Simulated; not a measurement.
# Timings for C2H8BO: HF and r²SCAN

C2H8BO (SMILES BC(C)[OH2+]) has 12 atoms, and is taken here with a charge of +1 and with spin multiplicity 1. A run at the r²SCAN-D4/def2-SVP level (96 basis functions) took 1.4 s, on 2 threads of an Arm Neoverse V2. Every run below took under ten seconds.

Neighbour distances include: C–O 1.52 Å, C–C 1.52 Å, B–C 1.58 Å, O–H 0.98 Å. Single points, computed with an electronic-structure code. Hardware for each run: 2 threads of an Arm Neoverse V2.

| Method | Basis | Energy (hartree) | Wall time | Notes |
| --- | --- | --- | --- | --- |
| r²SCAN-D4 | def2-SVP (96 functions) | −180.52436 | 1.4 s | no search from other starts |
| HF | STO-3G (28 functions) | −177.46931 | 0.10 s |  |

No cost ratio is given, since the runs differ in settings.

The r²SCAN-D4/def2-SVP run was launched with `dft run input.yaml --threads 2 --pin off --max-ram 4350MiB --events-out events.jsonl --progress --plain --runs-dir runs`.

Times are wall-clock times, each measured once on a shared host, where other jobs can slow it. The program was a development build of December 2026, and later builds may differ in speed. Unless noted, its times include a search for a lower state from other starts. Results belong to these settings; their convergence is not shown here.
